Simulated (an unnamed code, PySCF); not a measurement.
# C3H9AsSi at 2 levels of theory: results, times and hardware

C3H9AsSi (SMILES [AsH2]CC1C[SiH2]1) has 14 atoms, and is taken here as neutral and with spin multiplicity 1. A run at the MP2/aug-cc-pVTZ level (454 basis functions) took 25 s in the unnamed code, on 4 threads of an Arm Neoverse V2.

Neighbour distances include: C–As 1.99 Å, Si–C 1.88 to 1.89 Å, C–C 1.50 to 1.53 Å, As–H 1.50 Å. NMR calculation with field gradients, computed with PySCF 2.14.0 (with in-house routines). Settings: pcSseg-1 (161 functions); density fitting; PBE0. Result: mean C shielding 170.1 ppm, mean H shielding 29.81 ppm, HOMO–LUMO gap 6.57 eV.

Another geometry was used too. Neighbour distances include: C–As 1.98 Å, Si–C 1.88 to 1.89 Å, C–C 1.50 to 1.54 Å, As–H 1.50 Å. Single point, computed with the unnamed code. Settings: aug-cc-pVTZ (454 functions). MP2 (17 frozen orbitals) took 25 s on 4 threads of an Arm Neoverse V2. Result: energy −2642.89218 hartree, correlation energy −0.88651 hartree.

The MP2/aug-cc-pVTZ run was launched with `dft run input.yaml --threads 4 --pin off --max-ram 10800MiB --backend cpu --events-out ev --progress --plain --runs-dir out`.

Each time is the wall time of a single run on a host shared with other jobs, which makes it rough. The unnamed code was a development build of December 2026, and later builds may differ in speed. Unless noted, its times include a search for a lower state from other starts. The results hold for the settings shown, and need not be converged.
